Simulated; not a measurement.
# Zr2N2O: results and run times by method

The system is a crystal of composition Zr2N2O. A run at the HSE06 level (15 atoms, 4×4×2 k mesh) took 93 s, on one NVIDIA H100 GPU and 2 threads of an AMD EPYC 7R13 (Zen 3). Every run below took under five minutes.

Cell: 15 atoms, space group C2/m, edges of 7.035, 7.035 and 8.234 Å, angles of 100.1°, 100.1° and 27.1°, 12.17 Å³ per atom. Single points with forces, stress and bands on a path, run with an electronic-structure code. Settings: no spin polarisation. Each run used one NVIDIA H100 GPU and 2 threads of an AMD EPYC 7R13 (Zen 3).

| Method | Basis | k mesh | Gap (eV) | Pressure (GPa) | Largest force (eV/Å) | Wall time | Notes |
| --- | --- | --- | --- | --- | --- | --- | --- |
| PBE | PAW, 420 eV | 8×8×4 | 1.82 | 2.4 | 0.100 | 6.5 s |  |
| r²SCAN | PAW, 500 eV | 8×8×4 | 2.18 | 0.0 | 0.004 | 22 s | also fields on a grid |
| HSE06 | PAW, 420 eV | 4×4×2 | 3.02 | −2.9 | 0.113 | 93 s |  |
| PBE0 | PAW, 420 eV | 4×4×2 | 3.74 | −2.8 | 0.116 | 97 s | also fields on a grid |

No ratio to PBE is drawn for r²SCAN, HSE06 or PBE0, since the runs differ in settings.

Starting cell: 15 atoms, space group C2/m, edges of 7.073, 7.073 and 8.257 Å, angles of 100.1°, 100.1° and 27°, 12.31 Å³ per atom. Relaxation of cell and atoms, run with an electronic-structure code. Settings: plane waves to 500 eV with PAW; an 8×8×4 k mesh; no spin polarisation. r²SCAN took 60 s on one NVIDIA H100 GPU and 2 threads of an AMD EPYC 7R13 (Zen 3). Result: relaxed volume 12.17 Å³/atom, gap 2.18 eV.

Each time is the wall time of a single run on a shared host, where other jobs can slow it. Other jobs may have used the GPU too. The times of the program are those of a development build of December 2026. Gaps are read on the k mesh, which can miss the band edges. Results belong to these settings; their convergence is not shown here.
